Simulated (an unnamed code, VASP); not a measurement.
# What PBE and r²SCAN cost for Ni2Cl4

The system is a slab of composition Ni2Cl4. A run at the r²SCAN level (6 atoms, 3×5×1 k mesh) finished in 25 min in VASP, with 1 MPI rank on an AMD EPYC (Zen 5).

Cell: 6 atoms, edges of 3.454, 3.454 and 22.761 Å, angles of 90°, 90° and 120°. Single point with forces and populations, run with the unnamed code. Settings: plane waves to 420 eV with PAW; a 9×9×1 k mesh; spin-polarised; PBE-D3(BJ). Result: gap 1.18 eV, largest force 0.023 eV/Å.

Another structure of this composition: 6 atoms, edges of 6.000, 3.511 and 17.496 Å, angles of 90°, 90° and 107.1°. Single point with forces, stress and populations, run with VASP 6.6.1. Settings: plane waves to 520 eV with PAW (Cl, Ni); a 3×5×1 k mesh; spin-polarised. r²SCAN took 25 min with 1 MPI rank on an AMD EPYC (Zen 5). Result: gap 0.70 eV, largest force 3.094 eV/Å, net moment 3.98 μB.

The forces show that the atoms are well away from equilibrium. The time of r²SCAN includes a first step with PBE, which took 5.0 min.

Each step of the r²SCAN run was launched with `mpirun -np 1 vasp_std > vasp.out`.

Each time is the wall time of a single run on a host shared with other jobs, which makes it rough. The unnamed code was a development build of December 2026. Gaps lie between the cell's highest filled and lowest empty level on the k mesh. Some runs may not have reached the lowest state. Results belong to these settings; their convergence is not shown here.
